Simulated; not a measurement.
# Zr6Ga2O15 at 3 levels of theory: results, times and hardware

The system is a periodic cell of composition Zr6Ga2O15. A relaxation of cell and atoms at the r²SCAN level (23 atoms, 2×4×4 k mesh) finished in 3.3 min, on 8 threads of an Intel Xeon Platinum 8259CL (Cascade Lake).

Starting cell: 23 atoms, space group P1, edges of 10.249, 5.182 and 5.308 Å, angles of 90°, 99.6° and 90°, 12.09 Å³ per atom. Relaxations of cell and atoms, computed with an electronic-structure code. Settings: a 2×4×4 k mesh; no spin polarisation.
- PBE (plane waves to 420 eV with PAW (an earlier set)): 82 s on 8 threads of an Intel Xeon 6975P-C (Granite Rapids); relaxed volume 12.60 Å³/atom, gap 3.61 eV
- PBEsol (plane waves to 420 eV with PAW (an earlier set)): 77 s on 8 threads of an Intel Xeon 6975P-C (Granite Rapids); relaxed volume 12.14 Å³/atom, gap 3.53 eV
- r²SCAN (plane waves to 500 eV with PAW (an earlier set)): 3.3 min on 8 threads of an Intel Xeon Platinum 8259CL (Cascade Lake); relaxed volume 12.29 Å³/atom, gap 4.20 eV

No ratio to PBE is drawn for r²SCAN, since the runs differ in hardware and settings.

The r²SCAN run was launched with `dft run input.yaml --threads 8 --pin off --max-ram 24576MiB --backend cpu --events-out ev --progress --plain --runs-dir out`.

Times are wall-clock times, each measured once on a host shared with other jobs, which makes it rough. The times of the program are those of a development build of December 2026. Gaps are read on the k mesh, which can miss the band edges. The results hold for the settings shown, and need not be converged.
